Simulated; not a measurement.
# What PBE and HSE06 cost for Cu10Ga7As6

The system is an interface cell of composition Cu10Ga7As6. A run at the HSE06 level (23 atoms, 4×4×1 k mesh) took 2.6 min, on 8 threads of an Intel Xeon Platinum 8488C (Sapphire Rapids), building on an earlier run. Every run below took under five minutes.

Cell: 23 atoms, edges of 3.997, 3.997 and 25.761 Å, angles of 90°. Single points, computed with an electronic-structure code. Settings: plane waves to 420 eV with PAW; no spin polarisation. Each run used 8 threads of an Intel Xeon Platinum 8488C (Sapphire Rapids).

| Method | k mesh | Gap (eV) | Wall time | Notes |
| --- | --- | --- | --- | --- |
| PBE | 8×8×1 | none | 14 s |  |
| HSE06 | 4×4×1 | none | 2.6 min | started from an earlier run; also fields on a grid |

No cost ratio is given, since the runs differ in settings.

The HSE06 run was launched with `dft run input.yaml --threads 8 --pin off --max-ram 23552MiB --backend cpu --events-out ev --progress --plain --runs-dir out`.

Each time is the wall time of a single run on a shared host, where other jobs can slow it. The times of the program are those of a development build of December 2026. Results belong to these settings; their convergence is not shown here.
